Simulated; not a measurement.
# The cost of calculations on Pb3TeSe2

The system is a crystal of composition Pb3TeSe2. A run at the r²SCAN level (6 atoms, 12×12×12 k mesh) took 22 min, on 1 thread of an Intel Xeon at 2.5 GHz (Skylake/Cascade Lake).

Cell: 6 atoms, space group I4/mmm, edges of 10.013 Å, angles of 154.1°, 154.1° and 37°, 31.94 Å³ per atom. Single points, computed with an electronic-structure code. Settings: a 12×12×12 k mesh; no spin polarisation. Each one ran with 1 thread of an Intel Xeon at 2.5 GHz (Skylake/Cascade Lake).
- LDA (plane waves to 420 eV with PAW; also forces, stress, bands on a path, DOS, Bader charges, populations and fields on a grid): 13 min; gap 0.33 eV, pressure −3.9 GPa, largest force 0.035 eV/Å
- PBE (plane waves to 420 eV with PAW; started from an earlier run; also analysis of states): 2.8 min; gap 0.42 eV
- r²SCAN (plane waves to 500 eV with PAW; also forces, stress, bands on a path, DOS, Bader charges, populations and fields on a grid): 22 min; gap 0.67 eV, pressure −0.8 GPa, largest force 0.022 eV/Å

No ratio to PBE is drawn for r²SCAN, since the runs differ in settings.

The r²SCAN run was launched with `dft run input.yaml --threads 1 --pin off --max-ram 2560MiB --backend cpu --events-out ev --progress --plain --runs-dir out`.

Times are wall-clock times, each measured once on a shared host, where other jobs can slow it. The times of the program are those of a development build of December 2026. Gaps are read on the k mesh, which can miss the band edges. The results hold for the settings shown, and need not be converged.
